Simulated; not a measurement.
# How long does CCSD(T) take for RuNHO3?

RuNHO3 has 6 atoms, and is taken here as neutral and with spin multiplicity 1. A run at the CCSD(T)/def2-TZVPP level (194 basis functions) needed 2.7 min, on 4 threads of an Arm Neoverse V1, building on an earlier run.

Neighbour distances: Ru–O 1.67 Å, Ru–N 1.71 Å, N–H 1.03 Å. Single points, run with an electronic-structure code. Settings: no search from other starts; core potential; started from an earlier run. Hardware for each run: 4 threads of an Arm Neoverse V1.

| Method | Basis | Energy (hartree) | Correlation energy (hartree) | HOMO–LUMO gap (eV) | Dipole (D) | Wall time | Notes |
| --- | --- | --- | --- | --- | --- | --- | --- |
| BLYP-D4 | def2-TZVP (170 functions) | −376.00307 | – | 2.48 | – | 1.4 s |  |
| PBE-D4 | def2-TZVP (170 functions) | −375.79434 | – | 2.51 | – | 1.3 s |  |
| r²SCAN-D4 | def2-TZVP (170 functions) | −375.93005 | – | 2.69 | 2.38 | 2.9 s | also forces |
| HSE06-D4 | def2-TZVP (170 functions) | −375.63290 | – | 3.57 | – | 1.9 s |  |
| LC-ωPBE | def2-TZVP (170 functions) | −375.74933 | – | 8.93 | – | 1.8 s |  |
| PBE0-D4 | def2-TZVP (170 functions) | −375.64370 | – | 4.34 | – | 1.6 s |  |
| PBE-QIDH | def2-TZVP (170 functions) | −375.51962 | – | – | – | 3.3 s | 4 frozen orbitals |
| MP2 | def2-TZVP (170 functions) | −375.30680 | −1.81410 | – | – | 4.9 s | 4 frozen orbitals |
| RPA@PBE | def2-TZVP (170 functions) | −375.69237 | −2.28407 | – | – | 3.2 s | 4 frozen orbitals |
| CCSD(T) | def2-TZVPP (194 functions) | −375.31492 | −1.80701 | – | – | 2.7 min | 4 frozen orbitals |

No ratio to PBE-D4/def2-TZVP is drawn for the higher levels, because of different settings or a start from an earlier run.

The CCSD(T)/def2-TZVPP run was launched with `dft run in.yaml --threads 4 --pin off --events-out ev --progress --plain --max-ram 3916MiB`.

Times are wall-clock times, each measured once on a shared host, where other jobs can slow it. The program was a development build of December 2026, and later builds may differ in speed. Results belong to these settings; their convergence is not shown here.
